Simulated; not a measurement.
# What PBE and CCSD(T) cost for AlSiH3S

AlSiH3S has 6 atoms, and is taken here as neutral and with spin multiplicity 1. A run at the CCSD(T)/def2-TZVPP level (168 basis functions) needed 18 s, on 2 threads of an Arm Neoverse V2. Every run below took under a minute.

Neighbour distances: Si–S 2.12 Å, Al–Si 2.50 Å, S–H 1.35 Å, Al–H 1.59 Å. Single points, computed with an electronic-structure code. Settings: def2-TZVPP (168 functions). Hardware for each run: 2 threads of an Arm Neoverse V2.

| Method | Energy (hartree) | Correlation energy (hartree) | HOMO–LUMO gap (eV) | Wall time | Notes |
| --- | --- | --- | --- | --- | --- |
| PBE-D4 | −931.45761 | – | – | 1.6 s |  |
| r²SCAN-D4 | −931.82524 | – | – | 3.8 s |  |
| B3LYP-D4 | −931.98347 | – | – | 2.6 s |  |
| PBE0-D4 | −931.53723 | – | 3.35 | 2.6 s |  |
| ωB97M-V | −931.84465 | – | – | 8.5 s |  |
| CCSD(T) | −930.54875 | −0.42553 | – | 18 s | 15 frozen orbitals |

With matching settings and hardware, r²SCAN-D4 took about 2.3 times as long as PBE-D4, ωB97M-V about 5.2 times and CCSD(T) about 11 times.

The CCSD(T) run was launched with `dft run in.yaml --threads 2 --pin off --events-out ev --progress --plain --max-ram 4352MiB`.

Each time is the wall time of a single run on a shared host, where other jobs can slow it. The program was a development build of December 2026, and later builds may differ in speed. Unless noted, its times include a search for a lower state from other starts. The results hold for the settings shown, and need not be converged.
